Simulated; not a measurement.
# GaN3H8: results and run times by method

GaN3H8 has 12 atoms, and is taken here as neutral and with spin multiplicity 1. A geometry optimisation at the PBE0-D4/def2-mTZVP level (117 basis functions) finished in 34 s, on 4 threads of an Arm Neoverse V2. Every run below took under a minute.

Neighbour distances at the start: Ga–N 1.83 Å, Ga–H 1.57 Å, N–H 1.01 to 1.04 Å. No bond of normal length joins GaN2H5 and NH3, which come within 1.87 Å. Geometry optimisation, computed with an electronic-structure code. Settings: def2-mTZVP (117 functions). PBE0-D4 took 34 s on 4 threads of an Arm Neoverse V2. Result: energy −2093.58327 hartree, dipole 2.23 D.

Neighbour distances at the start: Ga–N 1.83 to 1.84 Å, Ga–H 1.57 Å, N–H 1.02 to 1.05 Å. No bond of normal length joins GaN2H5 and NH3, which come within 1.87 Å. Geometry optimisation, run with an electronic-structure code. Settings: def2-SVP (114 functions). PBE-D4 took 15 s on 4 threads of an Arm Neoverse V1. Result: energy −2093.08551 hartree, dipole 2.01 D.

The PBE0-D4/def2-mTZVP run was launched with `dft run input.yaml --threads 4 --pin off --max-ram 5120MiB --backend cpu --events-out ev --progress --plain --runs-dir out`.

Times are wall-clock times, each measured once on a shared host, where other jobs can slow it. The program was a development build of December 2026, and later builds may differ in speed. Unless noted, its times include a search for a lower state from other starts. Results belong to these settings; their convergence is not shown here.
